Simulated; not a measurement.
The cost of calculations on CH7GaMgSi

CH7GaMgSi (SMILES [CH3][GaH][SiH2][MgH]) has 11 atoms, and is taken here as neutral and with spin multiplicity 1. A run at the CCSD(T)/def2-SVP level (117 basis functions) took 18 s, on 2 threads of an Arm Neoverse V1. Every run below took under a minute.

Neighbour distances include: Ga–Si 2.39 Å, Ga–C 1.97 Å, Mg–Si 2.58 Å, Ga–H 1.58 Å. Single points, computed with an electronic-structure code. Each run used 2 threads of an Arm Neoverse V1.

Method   Basis                       Energy (hartree)  Correlation energy (hartree)  HOMO–LUMO gap (eV)  Dipole (D)  Wall time  Notes
PBE0     def2-TZVPD (232 functions)  −2456.20623       –                             4.72                0.53        11 s       also forces
MP2      def2-TZVPP (251 functions)  −2454.47532       −0.74381                      –                   –           8.4 s      16 frozen orbitals
CCSD(T)  def2-SVP (117 functions)    −2453.83492       −0.56802                      –                   –           18 s       16 frozen orbitals

No ratio to PBE0/def2-TZVPD is drawn for MP2/def2-TZVPP or CCSD(T)/def2-SVP, since the runs differ in settings.

The CCSD(T)/def2-SVP run was launched with:
    dft run input.yaml --threads 2 --pin off --max-ram 4350MiB --events-out events.jsonl --progress --plain --runs-dir runs

Each time is the wall time of a single run on a shared host, where other jobs can slow it. The program was a development build of December 2026, and later builds may differ in speed. Unless noted, its times include a search for a lower state from other starts. Results belong to these settings; their convergence is not shown here.
